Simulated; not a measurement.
# The cost of calculations on C6H18W

C6H18W (SMILES [CH3][W]([CH3])([CH3])([CH3])([CH3])[CH3]) has 25 atoms, and is taken here as neutral and with spin multiplicity 1. A run at the CCSD(T)/def2-SVP level (206 basis functions) needed 12 s, on one NVIDIA H100 GPU and 4 threads of an AMD EPYC 7R13 (Zen 3). Every run below took under a minute.

Neighbour distances: W–C 2.13 to 2.18 Å, C–H 1.09 to 1.10 Å. Single points, computed with an electronic-structure code. Settings: core potential. Each one ran with one NVIDIA H100 GPU and 4 threads of an AMD EPYC 7R13 (Zen 3).

| Method | Basis | Energy (hartree) | Correlation energy (hartree) | HOMO–LUMO gap (eV) | Dipole (D) | Wall time | Notes |
| --- | --- | --- | --- | --- | --- | --- | --- |
| LDA | def2-TZVPP (494 functions) | −304.16843 | – | 2.73 | – | 6.0 s |  |
| BLYP-D4 | def2-TZVPP (494 functions) | −306.46137 | – | 2.84 | – | 5.5 s |  |
| B97M-V | def2-TZVPP (494 functions) | −306.60107 | – | 3.34 | – | 8.5 s |  |
| r²SCAN-D4 | def2-TZVPP (494 functions) | −306.48495 | – | 3.22 | 1.50 | 11 s | also forces |
| HSE06-D4 | def2-TZVPP (494 functions) | −306.26780 | – | 4.15 | – | 7.5 s |  |
| PBE0-D4 | def2-TZVPP (494 functions) | −306.28604 | – | 4.93 | – | 11 s |  |
| r²SCAN0-D4 | def2-TZVPP (494 functions) | −306.39491 | – | 5.18 | – | 4.7 s |  |
| B2PLYP | def2-TZVPP (494 functions) | −306.22072 | – | – | – | 10 s | 6 frozen orbitals |
| MP2 | def2-TZVPP (494 functions) | −305.67960 | −1.65006 | – | – | 12 s | 6 frozen orbitals |
| RPA@PBE | def2-TZVPP (494 functions) | −306.59264 | −2.65964 | – | – | 12 s | 6 frozen orbitals |
| CCSD(T) | def2-SVP (206 functions) | −305.15112 | −1.42329 | – | – | 12 s | 6 frozen orbitals |

No ratio to LDA/def2-TZVPP is drawn for the higher levels, because of different settings or a GPU on a shared host.

The CCSD(T)/def2-SVP run was launched with `dft run in.yaml --threads 4 --pin off --events-out ev --progress --plain --max-ram 66560MiB --backend cuda --devices 0, --max-vram 37GiB`.

Each time is the wall time of a single run on a host shared with other jobs, which makes it rough. Other jobs may have used the GPU too. The times of the program are those of a development build of December 2026. Unless noted, its times include a search for a lower state from other starts. Results belong to these settings; their convergence is not shown here.
